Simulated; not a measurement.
# Al2SiH4ClF: results and run times by method

Al2SiH4ClF has 9 atoms, and is taken here as neutral and with spin multiplicity 1. A run at the r²SCAN-D4/def2-SVP level (106 basis functions) finished in 3.0 s, on 1 thread of an Intel Xeon 6975P-C (Granite Rapids).

Neighbour distances include: Al–Cl 2.18 to 2.27 Å, Al–Si 2.48 to 2.49 Å, Al–Al 2.80 Å, Al–F 1.66 Å. Single points, run with an electronic-structure code. Each run used 1 thread of an Intel Xeon 6975P-C (Granite Rapids).
- r²SCAN-D4 (def2-SVP, 106 functions; no search from other starts): 3.0 s; energy −1336.30117 hartree, HOMO–LUMO gap 4.02 eV
- HF (STO-3G, 45 functions): 0.28 s; energy −1318.68220 hartree

No cost ratio is given, since the runs differ in settings.

The r²SCAN-D4/def2-SVP run was launched with `dft run input.yaml --threads 1 --pin off --max-ram 2610MiB --events-out events.jsonl --progress --plain --runs-dir runs`.

Each time is the wall time of a single run on a shared host, where other jobs can slow it. The program was a development build of December 2026, and later builds may differ in speed. Unless noted, its times include a search for a lower state from other starts. Results belong to these settings; their convergence is not shown here.
